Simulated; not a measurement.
# Ge5Te at 2 levels of theory: results, times and hardware

Ge5Te has 6 atoms, and is taken here with a charge of −1 and with spin multiplicity 2. A run at the PBE0-D4/def2-SVP level (186 basis functions) needed 26 s, on 4 threads of an Arm Neoverse V1. Every run below took under a minute.

Neighbour distances: Ge–Te 2.65 to 2.88 Å, Ge–Ge 2.40 to 2.92 Å. Single points, run with an electronic-structure code. Settings: def2-SVP (186 functions); unrestricted; no search from other starts; core potential. Each run used 4 threads of an Arm Neoverse V1.

| Method | Energy (hartree) | Wall time | Notes |
| --- | --- | --- | --- |
| PBE-D4 | −10650.39731 | 9.5 s | started from an earlier run |
| PBE0-D4 | −10650.65298 | 26 s |  |

No cost ratio is given, since the runs differ in settings. The highest filled level lies above zero in at least one run, where the extra charge is then held only by the finite basis.

The PBE0-D4 run was launched with `dft run in.yaml --threads 4 --pin off --events-out ev --progress --plain --max-ram 4787MiB`.

Each time is the wall time of a single run on a host shared with other jobs, which makes it rough. The times of the program are those of a development build of December 2026. Results belong to these settings; their convergence is not shown here.
